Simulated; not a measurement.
# Timings for In2Sn: PBE, CCSD(T) and more

In2Sn has 3 atoms, and is taken here as neutral and with spin multiplicity 1. A run at the CCSD(T)/def2-TZVPP level (150 basis functions) finished in 1.8 min, on 4 threads of an Arm Neoverse V2, building on an earlier run. Every run below took under five minutes.

Neighbour distances: In–Sn 3.01 Å. Single points, run with an electronic-structure code. Settings: no search from other starts. Each one ran with 4 threads of an Arm Neoverse V2.

| Method | Basis | Energy (hartree) | Correlation energy (hartree) | HOMO–LUMO gap (eV) | Dipole (D) | Wall time | Notes |
| --- | --- | --- | --- | --- | --- | --- | --- |
| PBE-D4 | def2-TZVP (150 functions) | −594.60943 | – | – | – | 2.1 s | core potential; started from an earlier run |
| B97M-V | def2-TZVP (150 functions) | −594.58257 | – | – | – | 15 s | core potential; started from an earlier run |
| r²SCAN-D4 | def2-TZVP (150 functions) | −594.80586 | – | 0.01 | 1.01 | 4.2 s | core potential; started from an earlier run; also forces |
| HF | STO-3G (81 functions) | −17328.91822 | – | 6.26 | – | 0.95 s |  |
| B3LYP-D4 | def2-TZVP (150 functions) | −594.81791 | – | 0.80 | – | 2.8 s | core potential; started from an earlier run |
| HSE06-D4 | def2-TZVP (150 functions) | −594.59957 | – | 0.42 | – | 2.1 s | core potential; started from an earlier run |
| PBE0-D4 | def2-TZVP (150 functions) | −594.60212 | – | 1.14 | – | 2.0 s | core potential; started from an earlier run |
| B2PLYP | def2-TZVP (150 functions) | −593.95990 | – | – | – | 3.9 s | 12 frozen orbitals; core potential; started from an earlier run |
| MP2 | def2-TZVP (150 functions) | −592.62912 | −0.83229 | – | – | 2.2 s | 12 frozen orbitals; core potential; started from an earlier run |
| CCSD(T) | def2-TZVPP (150 functions) | −592.64007 | −0.84324 | – | – | 1.8 min | 12 frozen orbitals; core potential; started from an earlier run |

No ratio to PBE-D4/def2-TZVP is drawn for the higher levels, because of different settings or a start from an earlier run.

The CCSD(T)/def2-TZVPP run was launched with `dft run in.yaml --threads 4 --pin off --events-out ev --progress --plain --max-ram 3916MiB`.

Each time is the wall time of a single run on a host shared with other jobs, which makes it rough. The program was a development build of December 2026, and later builds may differ in speed. The results hold for the settings shown, and need not be converged.
